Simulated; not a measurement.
What PBE and r²SCAN cost for BaTe

The system is a crystal of composition BaTe. A run at the r²SCAN level (2 atoms, 9×9×6 k mesh) took 20 s, on 1 thread of an Arm Neoverse V2, building on an earlier run. Every run below took under a minute.

Cell: 2 atoms, space group P-6m2, edges of 4.807, 4.807 and 4.409 Å, angles of 90°, 90° and 120°, 44.11 Å³ per atom. Single points, run with an electronic-structure code. Settings: a 9×9×6 k mesh; no spin polarisation. Each one ran with 1 thread of an Arm Neoverse V2.

Method  Basis        Gap (eV)  Pressure (GPa)  Wall time  Notes
PBE     PAW, 420 eV  1.52      0.0             36 s       also forces, stress, bands on a path, DOS, Bader charges, populations and fields on a grid
r²SCAN  PAW, 500 eV  1.88      –               20 s       started from an earlier run; also analysis of states

No ratio is drawn from the two times, since the runs differ in settings.

The r²SCAN run was launched with:
    dft run input.yaml --threads 1 --pin off --max-ram 2048MiB --backend cpu --events-out ev --progress --plain --runs-dir out

Each time is the wall time of a single run on a host shared with other jobs, which makes it rough. The times of the program are those of a development build of December 2026. Gaps are read on the k mesh, which can miss the band edges. Results belong to these settings; their convergence is not shown here.
